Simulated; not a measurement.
# What LDA and CCSD(T) cost for C2H5NSi

C2H5NSi (SMILES [SiH3]C1=CN1) has 9 atoms, and is taken here as neutral and with spin multiplicity 1. A run at the CCSD(T)/def2-TZVPP level (205 basis functions) took 73 s, on 2 threads of an Arm Neoverse V1.

Neighbour distances include: Si–C 1.83 Å, C–N 1.46 to 1.56 Å, C–C 1.28 Å, Si–H 1.48 to 1.49 Å. Single points, computed with an electronic-structure code. Hardware for each run: 2 threads of an Arm Neoverse V1.

| Method | Basis | Energy (hartree) | Correlation energy (hartree) | HOMO–LUMO gap (eV) | Dipole (D) | Wall time | Notes |
| --- | --- | --- | --- | --- | --- | --- | --- |
| LDA | def2-TZVPP (205 functions) | −421.04318 | – | 3.02 | – | 1.4 s |  |
| revPBE-D4 | def2-TZVPP (205 functions) | −423.31923 | – | 3.17 | – | 2.2 s |  |
| B97M-V | def2-TZVPP (205 functions) | −423.31225 | – | 3.69 | – | 12 s |  |
| r²SCAN-D4 | def2-TZVPP (205 functions) | −423.28708 | – | 3.53 | 1.76 | 5.5 s | also forces |
| HSE06-D4 | def2-TZVPP (205 functions) | −423.09898 | – | 4.60 | – | 3.4 s |  |
| PBE0-D4 | def2-TZVPP (205 functions) | −423.11339 | – | 5.38 | – | 3.0 s |  |
| r²SCANh-D4 | def2-TZVPP (205 functions) | −423.27743 | – | 4.37 | – | 5.5 s |  |
| B2PLYP | def2-TZVPP (205 functions) | −423.15695 | – | – | – | 6.0 s | 8 frozen orbitals |
| MP2 | def2-QZVPP (391 functions) | −422.65942 | −0.69023 | – | – | 24 s | 8 frozen orbitals |
| RPA@PBE | def2-TZVPP (205 functions) | −422.98751 | −1.07993 | – | – | 5.5 s | 8 frozen orbitals |
| CCSD(T) | def2-TZVPP (205 functions) | −422.66516 | −0.71119 | – | – | 73 s | 8 frozen orbitals |

With matching settings and hardware, B2PLYP/def2-TZVPP took about 4.1 times as long as LDA/def2-TZVPP, RPA@PBE/def2-TZVPP about 3.8 times and CCSD(T)/def2-TZVPP about 50 times. No ratio to LDA/def2-TZVPP is drawn for r²SCAN-D4/def2-TZVPP or MP2/def2-QZVPP, since the runs differ in settings.

The CCSD(T)/def2-TZVPP run was launched with `dft run in.yaml --threads 2 --pin off --events-out ev --progress --plain --max-ram 4352MiB`.

Each time is the wall time of a single run on a host shared with other jobs, which makes it rough. The program was a development build of December 2026, and later builds may differ in speed. Unless noted, its times include a search for a lower state from other starts. Results belong to these settings; their convergence is not shown here.
